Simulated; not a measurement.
# C8H21N3Si at 4 levels of theory: results, times and hardware

C8H21N3Si has 33 atoms, and is taken here with a charge of +1 and with spin multiplicity 2. A run at the PBE0-D4/def2-SVP level (277 basis functions) finished in 51 s, on 4 threads of an Intel Xeon at 2.5 GHz.

Neighbour distances include: Si–N 1.73 to 1.74 Å, Si–C 1.87 Å, C–N 1.45 Å, C–C 1.34 to 1.53 Å. Single points, run with an electronic-structure code. Settings: def2-SVP (277 functions); unrestricted; no search from other starts. Hardware for each run: 4 threads of an Intel Xeon at 2.5 GHz.

| Method | Energy (hartree) | Wall time | Notes |
| --- | --- | --- | --- |
| LDA | −765.08415 | 9.6 s | started from an earlier run |
| PBE-D4 | −769.82222 | 16 s | started from an earlier run |
| PBE0-D4 | −769.90642 | 51 s |  |

No ratio to PBE-D4 is drawn for PBE0-D4, since the runs differ in settings.

The starting geometry is the same as above. Geometry optimisation, computed with an electronic-structure code. Settings: def2-SVP (277 functions); unrestricted; no search from other starts. r²SCAN-D4 took 10 min on 4 threads of an Intel Xeon at 2.5 GHz. Result: energy −770.29075 hartree.

The PBE0-D4 run was launched with `dft run in.yaml --threads 4 --pin off --events-out ev --progress --plain --max-ram 6963MiB`.

Times are wall-clock times, each measured once on a host shared with other jobs, which makes it rough. The times of the program are those of a development build of December 2026. The results hold for the settings shown, and need not be converged.
